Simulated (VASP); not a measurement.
Al at 3 levels of theory: results, times and hardware

The system is a crystal of composition Al. A relaxation of cell and atoms at the r²SCAN level (2 atoms, 8×8×8 k mesh) took 5.4 min in VASP, with 1 MPI rank on an Intel Xeon Platinum 8488C (Sapphire Rapids).

Starting cell: 2 atoms, space group I4_1/amd, edges of 3.779 Å, angles of 97.4°, 97.4° and 137.8°, 16.91 Å³ per atom. Relaxations of cell and atoms, computed with VASP 6.6.1. Settings: plane waves to 600 eV with PAW (Al); an 8×8×8 k mesh; no spin polarisation.

Method  Relaxed volume (Å³/atom)  Gap (eV)  Wall time  Hardware
PBE     19.17                     none      40 s       1 MPI rank, Intel Xeon Platinum 8488C (Sapphire Rapids)
PBEsol  18.79                     none      40 s       1 MPI rank, AMD EPYC 7R13 (Zen 3)
r²SCAN  18.72                     none      5.4 min    1 MPI rank, Intel Xeon Platinum 8488C (Sapphire Rapids)

No ratio to PBE is drawn for r²SCAN, since the runs differ in settings. The cell relaxes to 18.72 Å³ per atom with r²SCAN, against 19.17 with PBE. The time of r²SCAN includes a first step with PBE, which took 13 s.

Each step of the r²SCAN run was launched with:
    mpirun -np 1 vasp_std > vasp.out

Each time is the wall time of a single run on a shared host, where other jobs can slow it. Results belong to these settings; their convergence is not shown here.
